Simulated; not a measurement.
# Timings for Ga35PN36: PBE, HSE06 and more

The system is a supercell of composition Ga35PN36 with a charge of +2 per cell. A run at the HSE06 level (72 atoms, 1×1×1 shifted k mesh) needed 31 s, on one NVIDIA H100 GPU and 4 threads of an AMD EPYC 7R13 (Zen 3), building on an earlier run. Every run below took under a minute.

Cell: 72 atoms, edges of 9.656, 9.656 and 10.487 Å, angles of 90°, 90° and 120°, 11.76 Å³ per atom. Single points with forces, run with an electronic-structure code. Settings: no spin polarisation. Hardware for each run: one NVIDIA H100 GPU and 4 threads of an AMD EPYC 7R13 (Zen 3).
- PBE (plane waves to 420 eV with PAW (an earlier set); 2×2×2 shifted mesh; started from an earlier run; also populations and analysis of states): 24 s; gap 2.60 eV, largest force 0.107 eV/Å
- r²SCAN (plane waves to 500 eV with PAW (an earlier set); 2×2×2 shifted mesh): 9.0 s; gap 2.99 eV, largest force 0.176 eV/Å
- HSE06 (plane waves to 420 eV with PAW (an earlier set); 1×1×1 shifted mesh; started from an earlier run; also populations and analysis of states): 31 s; gap 4.68 eV, largest force 0.228 eV/Å

No ratio to PBE is drawn for r²SCAN or HSE06, since the runs differ in settings.

Times are wall-clock times, each measured once on a host shared with other jobs, which makes it rough. Other jobs may have used the GPU too. The program was a development build of December 2026, and later builds may differ in speed. Gaps lie between the cell's highest filled and lowest empty level on the k mesh. The 1×1×1 mesh is coarse, and a denser one would cost more. The results hold for the settings shown, and need not be converged.
